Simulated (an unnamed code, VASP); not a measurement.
# What HSE06 cost for Si12NO22

The system is a supercell of composition Si12NO22 with a charge of +1 per cell. A run at the HSE06 level (35 atoms, 1×1×1 shifted k mesh) needed 6.5 s in the unnamed code, on one NVIDIA H100 GPU and 4 threads of an AMD EPYC 7R13 (Zen 3).

Cell: 35 atoms, edges of 9.902, 9.902 and 5.443 Å, angles of 90°, 90° and 120°, 13.20 Å³ per atom. Single points with forces, populations and analysis of states, run with the unnamed code. Settings: a 1×1×1 shifted k mesh; no spin polarisation; symmetry off.
- r²SCAN (plane waves to 500 eV with PAW): 12 s on 4 threads of an AMD EPYC 7R13 (Zen 3); gap 4.74 eV, largest force 0.371 eV/Å
- HSE06 (plane waves to 420 eV with PAW): 6.5 s on one NVIDIA H100 GPU and 4 threads of an AMD EPYC 7R13 (Zen 3); gap 5.74 eV, largest force 0.526 eV/Å

No ratio is drawn from the two times, since the runs differ in hardware and settings.

Another structure of this composition: 35 atoms, edges of 7.361, 7.361 and 9.926 Å, angles of 70.3°, 70.3° and 71.5°, 13.25 Å³ per atom. Single point with forces and stress, computed with VASP 6.6.1. Settings: plane waves to 520 eV with PAW (N, O, Si); a 2×2×2 k mesh; no spin polarisation. LDA result: largest force 0.058 eV/Å.

The HSE06 run was launched with `dft run in.yaml --threads 4 --pin off --max-ram 42750MiB --runs-dir r --events-out ev --progress --plain --backend cuda --devices 0, --max-vram 37GiB`.

Each time is the wall time of a single run on a host shared with other jobs, which makes it rough. Other jobs may have used the GPU too. The times of the unnamed code are those of a development build of December 2026. Gaps lie between the cell's highest filled and lowest empty level on the k mesh. The 1×1×1 mesh is coarse, and a denser one would cost more. The results hold for the settings shown, and need not be converged.
